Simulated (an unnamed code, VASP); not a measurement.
# The cost of calculations on YMn

The system is a crystal of composition YMn. A relaxation of cell and atoms at the r²SCAN level (2 atoms, 6×6×6 k mesh) finished in 19 s in the unnamed code, on 1 thread of an Intel Xeon 6975P-C (Granite Rapids).

Starting cell: 2 atoms, space group Pm-3m, edges of 3.233 Å, angles of 90°, 16.89 Å³ per atom. Relaxation of cell and atoms, computed with the unnamed code. Further output: populations. Settings: plane waves to 500 eV with PAW; a 6×6×6 k mesh; spin-polarised. r²SCAN took 19 s on 1 thread of an Intel Xeon 6975P-C (Granite Rapids). Result: relaxed volume 24.29 Å³/atom, no gap, net moment 3.99 μB.

Another cell: 2 atoms, space group Pm-3m, edges of 3.448 Å, angles of 90°, 20.49 Å³ per atom. Single point with populations and fields on a grid, run with VASP 6.6.1. Settings: plane waves to 500 eV with PAW (Mn_pv, Y_sv); a 6×6×6 k mesh; spin-polarised; PBEsol, with 1 MPI rank on an AMD EPYC 7R13 (Zen 3). Result: no gap, pressure 0.0 GPa, net moment 2.88 μB.

A busy host probably lengthened the run of PBEsol.

The r²SCAN run was launched with `dft run input.yaml --threads 1 --pin off --max-ram 2560MiB --backend cpu --events-out ev --progress --plain --runs-dir out`.

Times are wall-clock times, each measured once on a host shared with other jobs, which makes it rough. The times of the unnamed code are those of a development build of December 2026. With spin, its times can include a search for a lower state. Some runs may not have reached the lowest state. Results belong to these settings; their convergence is not shown here.
